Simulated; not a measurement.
# Ta3Rh at 2 levels of theory: results, times and hardware

The system is a crystal of composition Ta3Rh. A relaxation of cell and atoms at the r²SCAN level (4 atoms, 12×12×12 k mesh) finished in 2.2 min, on 1 thread of an Intel Xeon Platinum 8175M (Skylake). Every run below took under five minutes.

Starting cell: 4 atoms, space group Fm-3m, edges of 4.527 Å, angles of 60°, 16.40 Å³ per atom. Relaxation of cell and atoms, run with an electronic-structure code. Settings: plane waves to 500 eV with PAW; a 12×12×12 k mesh; no spin polarisation. r²SCAN took 2.2 min on 1 thread of an Intel Xeon Platinum 8175M (Skylake). Result: relaxed volume 16.68 Å³/atom, no gap.

Starting cell: 4 atoms, space group Fm-3m, edges of 4.501 Å, angles of 60°, 16.12 Å³ per atom. Relaxation of cell and atoms, computed with an electronic-structure code. Settings: plane waves to 420 eV with PAW; a 12×12×12 k mesh; no spin polarisation. PBEsol took 47 s on 1 thread of an Arm Neoverse V1. Result: relaxed volume 16.40 Å³/atom, no gap.

The r²SCAN run was launched with `dft run input.yaml --threads 1 --pin off --max-ram 2560MiB --backend cpu --events-out ev --progress --plain --runs-dir out`.

Times are wall-clock times, each measured once on a shared host, where other jobs can slow it. The times of the program are those of a development build of December 2026. Results belong to these settings; their convergence is not shown here.
